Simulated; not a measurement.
# What PBE and CCSD(T) cost for Te4

Te4 has 4 atoms, and is taken here with a charge of +3 and with spin multiplicity 2. A run at the CCSD(T)/def2-SVP level (104 basis functions) finished in 72 s, on 4 threads of an Arm Neoverse V1, building on an earlier run. Every run below took under five minutes.

Neighbour distances: Te–Te 2.75 Å. Single points, computed with an electronic-structure code. Settings: unrestricted; no search from other starts; core potential; started from an earlier run. Each one ran with 4 threads of an Arm Neoverse V1.
- PBE-D4 (def2-TZVP, 200 functions): 14 s; energy −1070.86416 hartree
- r²SCAN-D4 (def2-TZVP, 200 functions): 14 s; energy −1071.27508 hartree
- PBE0-D4 (def2-TZVP, 200 functions): 30 s; energy −1070.90124 hartree
- CCSD(T) (def2-SVP, 104 functions; 16 frozen orbitals): 72 s; energy −1067.22025 hartree, correlation energy −0.47373 hartree

No ratio to PBE-D4/def2-TZVP is drawn for r²SCAN-D4/def2-TZVP, PBE0-D4/def2-TZVP or CCSD(T)/def2-SVP, because of different settings or a start from an earlier run. ⟨S²⟩ of the unrestricted determinant reaches 1.69, against 0.75 for a pure spin state. The T1 diagnostic reaches 0.049, so coupled cluster is less dependable here than usual.

The CCSD(T)/def2-SVP run was launched with `dft run in.yaml --threads 4 --pin off --events-out ev --progress --plain --max-ram 3916MiB`.

Each time is the wall time of a single run on a host shared with other jobs, which makes it rough. The program was a development build of December 2026, and later builds may differ in speed. The results hold for the settings shown, and need not be converged.
